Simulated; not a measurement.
# C2H8AlB: results and run times by method

C2H8AlB has 12 atoms, and is taken here with a charge of +1 and with spin multiplicity 2. A run at the LC-ωPBE/6-31G* level (76 basis functions) finished in 1.5 s, on 2 threads of an AMD EPYC 9R45 (Zen 5). Every run below took under ten seconds.

Neighbour distances include: Al–C 1.95 to 1.99 Å, B–C 1.51 Å, Al–H 1.59 Å, C–H 1.09 to 1.10 Å. Single points, run with an electronic-structure code. Each run used 2 threads of an AMD EPYC 9R45 (Zen 5).

| Method | Basis | Energy (hartree) | Wall time | Notes |
| --- | --- | --- | --- | --- |
| PBEsol-D4 | 6-31++G** (124 functions) | −346.62883 | 7.5 s | unrestricted; also forces |
| LC-ωPBE | 6-31G* (76 functions) | −347.74333 | 1.5 s | restricted open-shell |

No ratio is drawn from the two times, since the runs differ in settings.

The LC-ωPBE/6-31G* run was launched with `dft run in.yaml --threads 2 --pin off --events-out ev --progress --plain --max-ram 4352MiB`.

Each time is the wall time of a single run on a shared host, where other jobs can slow it. The times of the program are those of a development build of December 2026. Unless noted, its times include a search for a lower state from other starts. The results hold for the settings shown, and need not be converged.
